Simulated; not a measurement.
# Timings for C4H11F2GaSi: LDA, CCSD(T) and more

C4H11F2GaSi (SMILES C[Si](C)(C)[CH2][Ga]([F])[F]) has 19 atoms, and is taken here as neutral and with spin multiplicity 1. A run at the CCSD(T)/def2-TZVPP level (430 basis functions) took 45 s, on one NVIDIA H100 GPU and 4 threads of an AMD EPYC 7R13 (Zen 3). Every run below took under a minute.

Neighbour distances: Ga–F 1.75 Å, Ga–C 1.93 Å, Si–C 1.87 to 1.89 Å, C–H 1.09 to 1.10 Å. Single points, computed with an electronic-structure code. Each one ran with one NVIDIA H100 GPU and 4 threads of an AMD EPYC 7R13 (Zen 3).

| Method | Basis | Energy (hartree) | Correlation energy (hartree) | HOMO–LUMO gap (eV) | Dipole (D) | Wall time | Notes |
| --- | --- | --- | --- | --- | --- | --- | --- |
| LDA | def2-TZVPP (430 functions) | −2566.41907 | – | 5.55 | – | 4.6 s |  |
| BLYP-D4 | def2-TZVPP (430 functions) | −2573.37903 | – | 5.57 | – | 4.6 s |  |
| B97M-V | def2-TZVPP (430 functions) | −2572.88693 | – | 6.09 | – | 7.5 s |  |
| r²SCAN-D4 | def2-TZVPP (430 functions) | −2573.18536 | – | 6.28 | 4.06 | 5.5 s | also forces |
| HF | aug-cc-pVDZ (300 functions) | −2569.08929 | – | – | 4.26 | 8.0 s | unrestricted; also forces |
| HSE06-D4 | def2-TZVPP (430 functions) | −2572.61883 | – | 7.08 | – | 8.0 s |  |
| PBE0-D4 | def2-TZVPP (430 functions) | −2572.64510 | – | 7.84 | – | 8.5 s |  |
| r²SCANh-D4 | def2-TZVPP (430 functions) | −2573.15697 | – | 7.07 | – | 8.0 s |  |
| B2PLYP | def2-TZVPP (430 functions) | −2572.65193 | – | – | – | 7.0 s | 20 frozen orbitals |
| MP2 | def2-QZVPP (831 functions) | −2571.22229 | −1.90938 | – | – | 17 s | 20 frozen orbitals |
| RPA@PBE | def2-TZVPP (430 functions) | −2571.63505 | −2.49991 | – | – | 9.0 s | 20 frozen orbitals |
| CCSD(T) | def2-TZVPP (430 functions) | −2570.91621 | −1.66973 | – | – | 45 s | 20 frozen orbitals |

No ratio to LDA/def2-TZVPP is drawn for the higher levels, because of different settings or a GPU on a shared host.

The CCSD(T)/def2-TZVPP run was launched with `dft run in.yaml --threads 4 --pin off --events-out ev --progress --plain --max-ram 66560MiB --backend cuda --devices 0, --max-vram 37GiB`.

Each time is the wall time of a single run on a host shared with other jobs, which makes it rough. Other jobs may have used the GPU too. The program was a development build of December 2026, and later builds may differ in speed. Unless noted, its times include a search for a lower state from other starts. The results hold for the settings shown, and need not be converged.
